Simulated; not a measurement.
# What PBE and r²SCAN cost for RhGe

The system is a crystal of composition RhGe. A relaxation of cell and atoms at the r²SCAN level (8 atoms, 6×12×6 k mesh) took 2.8 min, on 4 threads of an Arm Neoverse V2. Every run below took under five minutes.

Starting cell: 8 atoms, space group Pnma, edges of 5.711, 3.337 and 6.492 Å, angles of 90°, 15.47 Å³ per atom. Relaxations of cell and atoms, computed with an electronic-structure code. Settings: a 6×12×6 k mesh; no spin polarisation. Hardware for each run: 4 threads of an Arm Neoverse V2.
- PBE-D3(BJ) (plane waves to 420 eV with PAW): 94 s; relaxed volume 14.93 Å³/atom, no gap
- PBEsol (plane waves to 420 eV with PAW): 81 s; relaxed volume 14.84 Å³/atom, no gap
- r²SCAN (plane waves to 500 eV with PAW): 2.8 min; relaxed volume 15.09 Å³/atom, no gap

No ratio to PBE-D3(BJ) is drawn for r²SCAN, since the runs differ in settings.

The r²SCAN run was launched with `dft run input.yaml --threads 4 --pin off --max-ram 10240MiB --backend cpu --events-out ev --progress --plain --runs-dir out`.

Times are wall-clock times, each measured once on a shared host, where other jobs can slow it. The times of the program are those of a development build of December 2026. Results belong to these settings; their convergence is not shown here.
